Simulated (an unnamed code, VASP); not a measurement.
# What PBE and r²SCAN cost for W2Tl

The system is a crystal of composition W2Tl. A relaxation of cell and atoms at the r²SCAN level (6 atoms, 7×7×7 k mesh) finished in 23 min in VASP, with 1 MPI rank on an AMD EPYC (Zen 5).

Starting cell: 6 atoms, space group Fd-3m, edges of 5.515 Å, angles of 60°, 19.77 Å³ per atom. Relaxation of cell and atoms, computed with VASP 6.6.1. Settings: plane waves to 600 eV with PAW (Tl_d, W_sv); a 7×7×7 k mesh; no spin polarisation. r²SCAN took 23 min with 1 MPI rank on an AMD EPYC (Zen 5). Result: relaxed volume 18.89 Å³/atom, no gap.

The time of r²SCAN includes a first step with PBE, which took 70 s.

Starting cell: 6 atoms, space group Fd-3m, edges of 5.466 Å, angles of 60°, 19.25 Å³ per atom. Relaxation of cell and atoms, run with the unnamed code. Settings: plane waves to 420 eV with PAW; an 8×8×8 k mesh; no spin polarisation; PBE. Result: relaxed volume 19.19 Å³/atom, no gap.

Each step of the r²SCAN run was launched with `mpirun -np 1 vasp_std > vasp.out`.

Each time is the wall time of a single run on a shared host, where other jobs can slow it. Results belong to these settings; their convergence is not shown here.
